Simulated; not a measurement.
# Timings for BeTeSe3: PBEsol and r²SCAN

The system is a crystal of composition BeTeSe3. A relaxation of cell and atoms at the r²SCAN+rVV10 level (10 atoms, 4×4×4 k mesh) needed 3.3 min, on 4 threads of an Arm Neoverse V1. Every run below took under five minutes.

Starting cell: 10 atoms, space group R-3, edges of 7.452 Å, angles of 51.8°, 23.63 Å³ per atom. Relaxation of cell and atoms, computed with an electronic-structure code. Settings: plane waves to 500 eV with PAW; a 4×4×4 k mesh; no spin polarisation. r²SCAN+rVV10 took 3.3 min on 4 threads of an Arm Neoverse V1. Result: relaxed volume 24.38 Å³/atom, gap 1.04 eV.

Starting cell: 10 atoms, space group R-3, edges of 7.693 Å, angles of 53°, 26.94 Å³ per atom. Relaxation of cell and atoms, run with an electronic-structure code. Settings: plane waves to 420 eV with PAW; a 4×4×4 k mesh; no spin polarisation. PBEsol took 1.8 min on 4 threads of an Arm Neoverse V1. Result: relaxed volume 23.63 Å³/atom, gap 0.76 eV.

The r²SCAN+rVV10 run was launched with `dft run input.yaml --threads 4 --pin off --max-ram 4608MiB --backend cpu --events-out ev --progress --plain --runs-dir out`.

Each time is the wall time of a single run on a host shared with other jobs, which makes it rough. The program was a development build of December 2026, and later builds may differ in speed. Gaps are read on the k mesh, which can miss the band edges. Results belong to these settings; their convergence is not shown here.
